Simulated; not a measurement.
Timings for CH3ClF2MoOS: ωB97X and B2PLYP

CH3ClF2MoOS has 10 atoms, and is taken here with a charge of −1 and with spin multiplicity 2. A run at the B2PLYP/def2-SVPD level (201 basis functions) took 50 s, on 4 threads of an Arm Neoverse V2.

Neighbour distances include: Mo–Cl 2.30 Å, Mo–S 2.07 Å, Mo–F 1.85 to 1.86 Å, Mo–O 1.82 Å. Single point, run with an electronic-structure code. Settings: x2c-TZVPPall (329 functions); unrestricted. ωB97X took 6.1 min on 4 threads of an Arm Neoverse V2. Result: energy −5224.93065 hartree.

Another geometry was used too. Neighbour distances include: Mo–Cl 2.25 Å, Mo–S 2.04 Å, Mo–F 1.86 to 1.89 Å, Mo–O 1.85 Å. The geometry need not be a minimum. Single point with forces, computed with an electronic-structure code. Settings: def2-SVPD (201 functions); unrestricted; core potential. B2PLYP (14 frozen orbitals) took 50 s on 4 threads of an Arm Neoverse V2. Result: energy −1240.54323 hartree.

The B2PLYP/def2-SVPD run was launched with:
    dft run in.yaml --threads 4 --pin off --events-out ev --progress --plain --max-ram 11315MiB

Each time is the wall time of a single run on a host shared with other jobs, which makes it rough. The program was a development build of December 2026, and later builds may differ in speed. Unless noted, its times include a search for a lower state from other starts. The results hold for the settings shown, and need not be converged.
